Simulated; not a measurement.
How long does RPA@PBE take for C3H6N3NiO3S3?

C3H6N3NiO3S3 has 19 atoms, and is taken here with a charge of −1 and with spin multiplicity 1. A run at the RPA@PBE/def2-TZVP level (471 basis functions) needed 19 s, on one NVIDIA H100 GPU and 2 threads of an AMD EPYC 7R13 (Zen 3), building on an earlier run. Every run below took under a minute.

Neighbour distances include: Ni–O 1.97 Å, Ni–N 1.83 to 1.86 Å, C–S 1.60 to 1.62 Å, C–N 1.19 to 1.20 Å. No bond of normal length joins C3H2N3NiOS3, H2O and H2O, which come within 1.81 Å. Single points, run with an electronic-structure code. Settings: no search from other starts. Each one ran with one NVIDIA H100 GPU and 2 threads of an AMD EPYC 7R13 (Zen 3).

Method      Basis                      Energy (hartree)  Correlation energy (hartree)  HOMO–LUMO gap (eV)  Wall time  Notes
PBE-D4      def2-TZVP (471 functions)  −3209.97520       –                             0.83                8.5 s      density fitting; started from an earlier run
revPBE-D4   def2-TZVP (471 functions)  −3210.85285       –                             0.84                11 s       density fitting; started from an earlier run
r²SCAN-D4   def2-TZVP (471 functions)  −3210.90667       –                             1.21                9.0 s      density fitting; started from an earlier run
HF          STO-3G (96 functions)      −3167.82928       –                             7.93                5.5 s
BHLYP-D4    def2-TZVP (471 functions)  −3210.88774       –                             6.77                9.5 s      density fitting; started from an earlier run
PBE0-D4     def2-TZVP (471 functions)  −3210.02109       –                             3.95                7.0 s      density fitting; started from an earlier run
r²SCAN0-D4  def2-TZVP (471 functions)  −3210.72908       –                             4.31                12 s       density fitting; started from an earlier run
MP2         def2-TZVP (471 functions)  −3207.79050       −2.93511                      –                   12 s       29 frozen orbitals; started from an earlier run
RPA@PBE     def2-TZVP (471 functions)  −3209.04663       −4.49999                      –                   19 s       29 frozen orbitals; started from an earlier run

No ratio to PBE-D4/def2-TZVP is drawn for the higher levels, because of different settings or a start from an earlier run. The highest filled level lies above zero in at least one run, where the extra charge is then held only by the finite basis.

The RPA@PBE/def2-TZVP run was launched with:
    dft run in.yaml --threads 2 --pin off --events-out ev --progress --plain --max-ram 32768MiB --backend cuda --devices 0, --max-vram 18GiB

Times are wall-clock times, each measured once on a shared host, where other jobs can slow it. Other jobs may have used the GPU too. The times of the program are those of a development build of December 2026. Results belong to these settings; their convergence is not shown here.
